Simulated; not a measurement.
# CH4BrSn: results and run times by method

CH4BrSn has 7 atoms, and is taken here with a charge of −1 and with spin multiplicity 1. A run at the ωB97/def2-SVPD level (125 basis functions) took 5.5 s, on 2 threads of an AMD EPYC 7R13 (Zen 3).

Neighbour distances: Sn–Br 2.51 Å, Sn–C 2.15 Å, Sn–H 1.73 Å, C–H 1.09 Å. Single points, run with an electronic-structure code. Settings: core potential. Each one ran with 2 threads of an AMD EPYC 7R13 (Zen 3).
- ωB97 (def2-SVPD, 125 functions): 5.5 s; energy −2828.87703 hartree
- ωB97X-V (def2-SVP, 92 functions): 4.5 s; energy −2828.41816 hartree

No cost ratio is given, since the runs differ in settings.

The ωB97/def2-SVPD run was launched with `dft run in.yaml --threads 2 --pin off --events-out ev --progress --plain --max-ram 32768MiB --backend cpu`.

Times are wall-clock times, each measured once on a host shared with other jobs, which makes it rough. The program was a development build of December 2026, and later builds may differ in speed. Unless noted, its times include a search for a lower state from other starts. Results belong to these settings; their convergence is not shown here.
